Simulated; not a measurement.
# What HF and r²SCAN cost for C3H9BN2O

C3H9BN2O (SMILES CN(C)BNC=O) has 16 atoms, and is taken here as neutral and with spin multiplicity 1. A run at the r²SCAN-D4/def2-SVP level (143 basis functions) took 1.9 s, on 4 threads of an Arm Neoverse V1. Every run below took under ten seconds.

Neighbour distances include: C–O 1.20 Å, C–N 1.36 to 1.45 Å, B–N 1.39 to 1.45 Å, N–H 1.01 Å. Single points, run with an electronic-structure code. Each one ran with 4 threads of an Arm Neoverse V1.
- r²SCAN-D4 (def2-SVP, 143 functions; no search from other starts): 1.9 s; energy −328.95447 hartree
- HF (STO-3G, 44 functions): 0.18 s; energy −323.22067 hartree

No ratio is drawn from the two times, since the runs differ in settings.

The r²SCAN-D4/def2-SVP run was launched with `dft run input.yaml --threads 4 --pin off --max-ram 7830MiB --events-out events.jsonl --progress --plain --runs-dir runs`.

Times are wall-clock times, each measured once on a shared host, where other jobs can slow it. The times of the program are those of a development build of December 2026. Unless noted, its times include a search for a lower state from other starts. The results hold for the settings shown, and need not be converged.
